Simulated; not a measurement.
# How long does CCSD(T) take for C5H7NS?

C5H7NS (SMILES Cc1cccn1S) has 14 atoms, and is taken here as neutral and with spin multiplicity 1. A run at the CCSD(T)/def2-SVP level (137 basis functions) finished in 60 s, on 2 threads of an Intel Xeon at 2.5 GHz (Skylake/Cascade Lake).

Neighbour distances include: N–S 1.71 Å, C–N 1.39 Å, C–C 1.38 to 1.49 Å, S–H 1.36 Å. Single points, computed with an electronic-structure code. Hardware for each run: 2 threads of an Intel Xeon at 2.5 GHz (Skylake/Cascade Lake).
- MP2 (def2-TZVPP, 326 functions; 11 frozen orbitals): 39 s; energy −646.65556 hartree, correlation energy −1.19422 hartree
- CCSD(T) (def2-SVP, 137 functions; 11 frozen orbitals): 60 s; energy −646.11184 hartree, correlation energy −1.06077 hartree

No ratio is drawn from the two times, since the runs differ in settings.

Another geometry was used too. Neighbour distances include: N–S 1.70 Å, C–N 1.37 to 1.38 Å, C–C 1.36 to 1.48 Å, S–H 1.35 Å. Single point, run with an electronic-structure code. Settings: def2-SVP (137 functions); no search from other starts. r²SCAN-D4 took 5.4 s on 2 threads of an Intel Xeon at 2.5 GHz (Skylake/Cascade Lake). Result: energy −647.18163 hartree, HOMO–LUMO gap 4.45 eV.

The CCSD(T)/def2-SVP run was launched with `dft run input.yaml --threads 2 --pin off --max-ram 5220MiB --events-out events.jsonl --progress --plain --runs-dir runs`.

Each time is the wall time of a single run on a shared host, where other jobs can slow it. The program was a development build of December 2026, and later builds may differ in speed. Unless noted, its times include a search for a lower state from other starts. Results belong to these settings; their convergence is not shown here.
